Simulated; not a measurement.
Timings for Li3N: PBE, CCSD(T) and more

Li3N has 4 atoms, and is taken here as neutral and with spin multiplicity 5, which need not be its ground state. A run at the CCSD(T)/def2-TZVPP level (88 basis functions) took 3.9 s, on 4 threads of an Arm Neoverse V1, building on an earlier run.

Neighbour distances: Li–N 1.99 to 2.07 Å, Li–Li 2.76 Å. Single points, run with an electronic-structure code. Settings: unrestricted; no search from other starts. Hardware for each run: 4 threads of an Arm Neoverse V1.

Method     Basis                      Energy (hartree)  Correlation energy (hartree)  Wall time  Notes
LDA        def2-TZVP (73 functions)   −76.31824         –                             0.40 s     started from an earlier run
PBE-D4     def2-TZVP (73 functions)   −77.05929         –                             0.75 s     started from an earlier run
r²SCAN-D4  def2-TZVP (73 functions)   −77.15174         –                             2.5 s      started from an earlier run
HF         STO-3G (20 functions)      −75.73848         –                             0.10 s
B3LYP-D4   def2-TZVP (73 functions)   −77.21984         –                             0.96 s     started from an earlier run
LC-ωPBE    def2-TZVP (73 functions)   −77.11319         –                             1.4 s      started from an earlier run
ωB97X-V    def2-TZVP (73 functions)   −77.15154         –                             5.5 s      started from an earlier run
PBE-QIDH   def2-TZVP (73 functions)   −77.07407         –                             1.0 s      1 frozen orbital; started from an earlier run
MP2        def2-TZVP (73 functions)   −76.99938         −0.23597                      0.25 s     1 frozen orbital; started from an earlier run
RPA@PBE    def2-TZVP (73 functions)   −77.23897         −0.49345                      0.91 s     1 frozen orbital; started from an earlier run
CCSD(T)    def2-TZVPP (88 functions)  −77.04104         −0.27606                      3.9 s      1 frozen orbital; started from an earlier run

No ratio to PBE-D4/def2-TZVP is drawn for the higher levels, because of different settings or a start from an earlier run.

The CCSD(T)/def2-TZVPP run was launched with:
    dft run in.yaml --threads 4 --pin off --events-out ev --progress --plain --max-ram 3916MiB

Times are wall-clock times, each measured once on a shared host, where other jobs can slow it. The program was a development build of December 2026, and later builds may differ in speed. Results belong to these settings; their convergence is not shown here.
